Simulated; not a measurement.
# BiTe2O: results and run times by method

The system is a crystal of composition BiTe2O. A run at the r²SCAN level (8 atoms, 8×4×4 k mesh) took 80 s, on 1 thread of an Intel Xeon Platinum 8488C (Sapphire Rapids). Every run below took under five minutes.

Cell: 8 atoms, space group Pmc2_1, edges of 3.928, 7.729 and 7.827 Å, angles of 90°, 29.70 Å³ per atom. Single points with forces and stress, run with an electronic-structure code. Settings: no spin polarisation. Hardware for each run: 1 thread of an Intel Xeon Platinum 8488C (Sapphire Rapids).

| Method | Basis | k mesh | Gap (eV) | Pressure (GPa) | Largest force (eV/Å) | Wall time |
| --- | --- | --- | --- | --- | --- | --- |
| PBE | PAW, 420 eV | 6×4×4 | none | −0.1 | 0.085 | 32 s |
| r²SCAN | PAW, 500 eV | 8×4×4 | none | −1.3 | 0.215 | 80 s |

No cost ratio is given, since the runs differ in settings.

The r²SCAN run was launched with `dft run input.yaml --threads 1 --pin off --max-ram 2560MiB --backend cpu --events-out ev --progress --plain --runs-dir out`.

Each time is the wall time of a single run on a shared host, where other jobs can slow it. The program was a development build of December 2026, and later builds may differ in speed. Results belong to these settings; their convergence is not shown here.
